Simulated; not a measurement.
The cost of calculations on CaI2

The system is a crystal of composition CaI2. A run at the RPA@PBE level (3 atoms, 4×4×4 k mesh) needed 15 min, on one NVIDIA H100 GPU and 2 threads of an AMD EPYC 7R13 (Zen 3).

Cell: 3 atoms, space group R3m, edges of 7.786 Å, angles of 32.2°, 39.64 Å³ per atom. Single points, computed with an electronic-structure code. Settings: no spin polarisation.

Method   Basis                               k mesh  Gap (eV)  Pressure (GPa)  Largest force (eV/Å)  Correlation energy (eV/atom)  Wall time  Hardware                                            Notes
PBE      PAW, 420 eV                         6×6×6   2.98      0.9             0.022                 –                             2.0 s      4 threads, Intel Xeon 6975P-C (Granite Rapids)      also forces and stress
r²SCAN   PAW, 500 eV                         8×8×8   3.37      0.6             0.019                 –                             30 s       2 threads, Arm Neoverse V1                          also forces, stress and bands on a path
HSE06    PAW, 420 eV                         4×4×4   3.98      0.7             0.080                 –                             29 s       4 threads, Intel Xeon 6975P-C (Granite Rapids)      also forces and stress
RPA@PBE  norm-conserving potentials, 952 eV  4×4×4   –         –               –                     −11.524                       15 min     1 × NVIDIA H100 + 2 threads, AMD EPYC 7R13 (Zen 3)  response to 174 eV, extrapolated; also fields on a grid

No ratio to PBE is drawn for r²SCAN, HSE06 or RPA@PBE, since the runs differ in hardware or settings.

The HSE06 run was launched with:
    dft run input.yaml --threads 4 --pin off --max-ram 3686MiB --backend cpu --events-out ev --progress --plain --runs-dir out

Times are wall-clock times, each measured once on a host shared with other jobs, which makes it rough. Other jobs may have used the GPU too. The times of the program are those of a development build of December 2026. Gaps are read on the k mesh, which can miss the band edges. The results hold for the settings shown, and need not be converged.
